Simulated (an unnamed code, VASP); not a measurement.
# How long does r²SCAN take for NaBrF4?

The system is a crystal of composition NaBrF4. A relaxation of cell and atoms at the r²SCAN+rVV10 level (6 atoms, 6×6×6 k mesh) needed 3.5 min in the unnamed code, on 2 threads of an AMD EPYC (Zen 3).

Starting cell: 6 atoms, space group R-3m, edges of 5.844 Å, angles of 42.6°, 13.80 Å³ per atom. Relaxation of cell and atoms, run with the unnamed code. Further output: fields on a grid. Settings: plane waves to 500 eV with PAW; a 6×6×6 k mesh; no spin polarisation. r²SCAN+rVV10 took 3.5 min on 2 threads of an AMD EPYC (Zen 3). Result: relaxed volume 13.43 Å³/atom, no gap.

The cell is the same as at the start above. Single point with forces and stress, run with VASP 6.6.1. Settings: plane waves to 600 eV with PAW (Br, F, Na_pv); a 6×6×6 k mesh; no spin polarisation; PBEsol. Result: no gap, pressure −0.2 GPa, largest force 0.064 eV/Å.

The r²SCAN+rVV10 run was launched with `dft run input.yaml --threads 2 --pin off --max-ram 2211MiB --backend cpu --events-out ev --progress --plain --runs-dir out`.

Times are wall-clock times, each measured once on a shared host, where other jobs can slow it. The times of the unnamed code are those of a development build of December 2026. The results hold for the settings shown, and need not be converged.
